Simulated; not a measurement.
# The cost of calculations on Pb3S8

Pb3S8 has 11 atoms, and is taken here with a charge of −1 and with spin multiplicity 2. A run at the PBE0-D4/def2-SVP level (222 basis functions) finished in 78 s, on 4 threads of an Intel Xeon at 2.5 GHz.

Neighbour distances: Pb–S 2.68 to 3.08 Å, S–S 2.06 to 2.22 Å. Single points, run with an electronic-structure code. Settings: def2-SVP (222 functions); unrestricted; no search from other starts; core potential. Each one ran with 4 threads of an Intel Xeon at 2.5 GHz.

| Method | Energy (hartree) | Wall time | Notes |
| --- | --- | --- | --- |
| PBE-D4 | −3762.31902 | 58 s | started from an earlier run |
| r²SCAN-D4 | −3763.60581 | 3.2 min | started from an earlier run |
| PBE0-D4 | −3762.44357 | 78 s |  |

No ratio to PBE-D4 is drawn for r²SCAN-D4 or PBE0-D4, because of different settings or a start from an earlier run. The highest filled level lies above zero in at least one run, where the extra charge is then held only by the finite basis.

The PBE0-D4 run was launched with `dft run in.yaml --threads 4 --pin off --events-out ev --progress --plain --max-ram 6963MiB`.

Each time is the wall time of a single run on a host shared with other jobs, which makes it rough. The program was a development build of December 2026, and later builds may differ in speed. Results belong to these settings; their convergence is not shown here.
